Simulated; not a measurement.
# MnSi47C48 at 2 levels of theory: results, times and hardware

The system is a supercell of composition MnSi47C48 with a charge of +3 per cell. A run at the HSE06 level (96 atoms, 1×1×1 shifted k mesh) finished in 27 s, on one NVIDIA GB200 GPU and 8 threads of an Arm Neoverse V2.

Cell: 96 atoms, edges of 9.234, 10.663 and 10.076 Å, angles of 90°, 10.33 Å³ per atom. Single point with forces, populations and analysis of states, run with an electronic-structure code. Settings: plane waves to 420 eV with PAW; a 1×1×1 shifted k mesh; no spin polarisation; symmetry off. HSE06 took 27 s on one NVIDIA GB200 GPU and 8 threads of an Arm Neoverse V2. Result: largest force 0.316 eV/Å.

At one k point in this cell, the results of HSE06 may be off.

Starting cell: 96 atoms, edges of 9.234, 10.663 and 10.076 Å, angles of 90°, 10.33 Å³ per atom. Its atoms' positions may differ from those above. Relaxation of the atoms, computed with an electronic-structure code. Further output: populations. Settings: plane waves to 420 eV with PAW; a 1×1×1 shifted k mesh; no spin polarisation; symmetry off. PBEsol took 5.7 s on one NVIDIA GB200 GPU and 8 threads of an Arm Neoverse V2. Result: gap 0.20 eV.

The HSE06 run was launched with `dft run in.yaml --threads 8 --pin off --max-ram 118750MiB --runs-dir r --events-out ev --progress --plain --backend cuda --devices 0, --max-vram 170GiB`.

Each time is the wall time of a single run on a host shared with other jobs, which makes it rough. Other jobs may have used the GPU too. The program was a development build of December 2026, and later builds may differ in speed. Gaps lie between the cell's highest filled and lowest empty level on the k mesh. The results hold for the settings shown, and need not be converged.
